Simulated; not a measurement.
# Timings for BSi15C15: PBE, HSE06 and more

The system is a supercell of composition BSi15C15 with a charge of −1 per cell. A run at the HSE06 level (31 atoms, 1×1×1 shifted k mesh) needed 32 s, on 8 threads of an Arm Neoverse V1, building on an earlier run. Every run below took under a minute.

Cell: 31 atoms, edges of 7.586 Å, angles of 109.5°, 10.84 Å³ per atom. Single points with forces, computed with an electronic-structure code. Settings: a 1×1×1 shifted k mesh; spin-polarised; total moment held. Hardware for each run: 8 threads of an Arm Neoverse V1.
- LDA (plane waves to 420 eV with PAW (an earlier set)): 3.6 s; gap 0.35 eV, largest force 0.263 eV/Å, net moment 2.00 μB
- PBE (plane waves to 550 eV with PAW (an earlier set)): 5.7 s; gap 0.47 eV, largest force 0.004 eV/Å, net moment 2.00 μB
- r²SCAN (plane waves to 500 eV with PAW (an earlier set)): 9.8 s; gap 0.81 eV, largest force 0.163 eV/Å, net moment 2.00 μB
- HSE06 (plane waves to 420 eV with PAW (an earlier set); started from an earlier run; also populations, field gradients and analysis of states): 32 s; largest force 0.128 eV/Å

No ratio to PBE is drawn for r²SCAN or HSE06, since the runs differ in settings. At one k point in this cell, the results of HSE06 may be off.

The HSE06 run was launched with `dft run input.yaml --threads 8 --pin off --max-ram 19783MiB --backend cpu --events-out ev --progress --plain --runs-dir out`.

Times are wall-clock times, each measured once on a shared host, where other jobs can slow it. The program was a development build of December 2026, and later builds may differ in speed. With spin, its times can include a search for a lower state. Gaps lie between the cell's highest filled and lowest empty level on the k mesh. The 1×1×1 mesh is coarse, and a denser one would cost more. Results belong to these settings; their convergence is not shown here.
